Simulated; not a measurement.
ZrH4SO3 at 11 levels of theory: results, times and hardware

ZrH4SO3 (SMILES [OH][Zr]([OH])([OH])[SH]) has 9 atoms, and is taken here as neutral and with spin multiplicity 1. A run at the CCSD(T)/def2-TZVPP level (247 basis functions) took 4.5 min, on 4 threads of an Arm Neoverse V1.

Neighbour distances: Zr–S 2.48 Å, Zr–O 1.91 to 1.92 Å, S–H 1.35 Å, O–H 0.95 Å. Single points, run with an electronic-structure code. Settings: core potential. Hardware for each run: 4 threads of an Arm Neoverse V1.

Method      Basis                       Energy (hartree)  Correlation energy (hartree)  HOMO–LUMO gap (eV)  Dipole (D)  Wall time  Notes
LDA         def2-TZVPP (247 functions)  −670.60300        –                             4.37                –           1.5 s
revPBE-D4   def2-TZVPP (247 functions)  −673.61141        –                             4.46                –           2.4 s
B97M-V      def2-TZVPP (247 functions)  −673.54248        –                             5.00                –           11 s
r²SCAN-D4   def2-TZVPP (247 functions)  −673.59575        –                             4.93                3.47        5.5 s      also forces
HSE06-D4    def2-TZVPP (247 functions)  −673.29504        –                             5.76                –           3.7 s
PBE0-D4     def2-TZVPP (247 functions)  −673.31407        –                             6.54                –           2.9 s
r²SCANh-D4  def2-TZVPP (247 functions)  −673.56168        –                             5.70                –           6.0 s
B2PLYP      def2-TZVPP (247 functions)  −673.35206        –                             –                   –           6.5 s      8 frozen orbitals
MP2         def2-QZVPP (442 functions)  −672.77268        −1.38470                      –                   –           17 s       8 frozen orbitals
RPA@PBE     def2-TZVPP (247 functions)  −673.19933        −1.92058                      –                   –           6.5 s      8 frozen orbitals
CCSD(T)     def2-TZVPP (247 functions)  −672.68584        −1.32434                      –                   –           4.5 min    8 frozen orbitals

On like hardware and at like settings, B2PLYP/def2-TZVPP took about 4.3 times as long as LDA/def2-TZVPP, RPA@PBE/def2-TZVPP about 4.3 times and CCSD(T)/def2-TZVPP about 180 times. No ratio to LDA/def2-TZVPP is drawn for r²SCAN-D4/def2-TZVPP or MP2/def2-QZVPP, since the runs differ in settings.

The CCSD(T)/def2-TZVPP run was launched with:
    dft run in.yaml --threads 4 --pin off --events-out ev --progress --plain --max-ram 10444MiB

Each time is the wall time of a single run on a host shared with other jobs, which makes it rough. The program was a development build of December 2026, and later builds may differ in speed. Unless noted, its times include a search for a lower state from other starts. The results hold for the settings shown, and need not be converged.
